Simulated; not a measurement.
# Timings for C3H6Sn: PBE, CCSD(T) and more

C3H6Sn (SMILES CC#[C][SnH3]) has 10 atoms, and is taken here as neutral and with spin multiplicity 1. A run at the CCSD(T)/def2-TZVPP level (227 basis functions) took 1.7 min, on 4 threads of an Arm Neoverse V1. Every run below took under five minutes.

Neighbour distances: Sn–C 2.07 Å, C–C 1.21 to 1.45 Å, Sn–H 1.70 Å, C–H 1.09 Å. Single points, run with an electronic-structure code. Settings: core potential. Each run used 4 threads of an Arm Neoverse V1.

| Method | Basis | Energy (hartree) | Correlation energy (hartree) | HOMO–LUMO gap (eV) | Dipole (D) | Wall time | Notes |
| --- | --- | --- | --- | --- | --- | --- | --- |
| PBE-D4 | def2-TZVPP (227 functions) | −332.02107 | – | 5.90 | 1.00 | 1.8 s | also forces |
| r²SCAN-D4 | def2-TZVPP (227 functions) | −332.19241 | – | 6.38 | 1.04 | 3.6 s | also forces |
| PBE0-D4 | def2-TZVPP (227 functions) | −332.04674 | – | 7.96 | – | 1.9 s |  |
| ωB97M-V | def2-TZVPP (227 functions) | −332.07492 | – | 11.45 | 0.91 | 8.5 s | also forces |
| ωB97X-V | def2-TZVPP (227 functions) | −332.13410 | – | 12.02 | – | 6.0 s |  |
| B2PLYP | def2-TZVPP (227 functions) | −331.86886 | – | – | – | 4.1 s | 7 frozen orbitals |
| MP2 | def2-QZVPP (433 functions) | −331.47398 | −1.05088 | – | – | 14 s | 7 frozen orbitals |
| CCSD(T) | def2-TZVPP (227 functions) | −331.28678 | −0.87036 | – | – | 1.7 min | 7 frozen orbitals |

With matching settings and hardware, r²SCAN-D4/def2-TZVPP took about 2.0 times as long as PBE-D4/def2-TZVPP, and ωB97M-V/def2-TZVPP about 4.7 times. No ratio to PBE-D4/def2-TZVPP is drawn for the other higher levels, since the runs differ in settings.

The CCSD(T)/def2-TZVPP run was launched with `dft run in.yaml --threads 4 --pin off --events-out ev --progress --plain --max-ram 10444MiB`.

Each time is the wall time of a single run on a host shared with other jobs, which makes it rough. The program was a development build of December 2026, and later builds may differ in speed. Unless noted, its times include a search for a lower state from other starts. The results hold for the settings shown, and need not be converged.
